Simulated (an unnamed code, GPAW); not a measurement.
# Zn4Se4: results and run times by method

The system is a slab of composition Zn4Se4. A run at the r²SCAN level (8 atoms, 8×8×1 k mesh) took 9.4 min in GPAW, on 1 thread of an Arm Neoverse V1.

Cell: 8 atoms, edges of 4.008, 4.008 and 25.635 Å, angles of 90°, 90° and 120°. Single points with forces, run with GPAW 26.7.0. Settings: plane waves to 450 eV with PAW; an 8×8×1 k mesh; no spin polarisation. Each one ran with 1 thread of an Arm Neoverse V1.

| Method | Gap (eV) | Largest force (eV/Å) | Wall time |
| --- | --- | --- | --- |
| PBE | none | 0.942 | 2.7 min |
| r²SCAN | none | 0.975 | 9.4 min |

At the same numerical settings on the same kind of machine, r²SCAN took about 3.4 times as long as PBE. The forces show that the atoms are well away from equilibrium.

Another structure of this composition, at the start: 8 atoms, edges of 4.006, 4.006 and 24.915 Å, angles of 90°. Relaxation of the atoms, computed with the unnamed code. Further output: fields on a grid. Settings: plane waves to 500 eV with PAW; a 7×7×1 k mesh; no spin polarisation. r²SCAN result: gap 0.10 eV.

The r²SCAN (GPAW) run was launched with `OMP_NUM_THREADS=1 python run.py`.

Times are wall-clock times, each measured once on a shared host, where other jobs can slow it. Gaps lie between the cell's highest filled and lowest empty level on the k mesh. The results hold for the settings shown, and need not be converged.
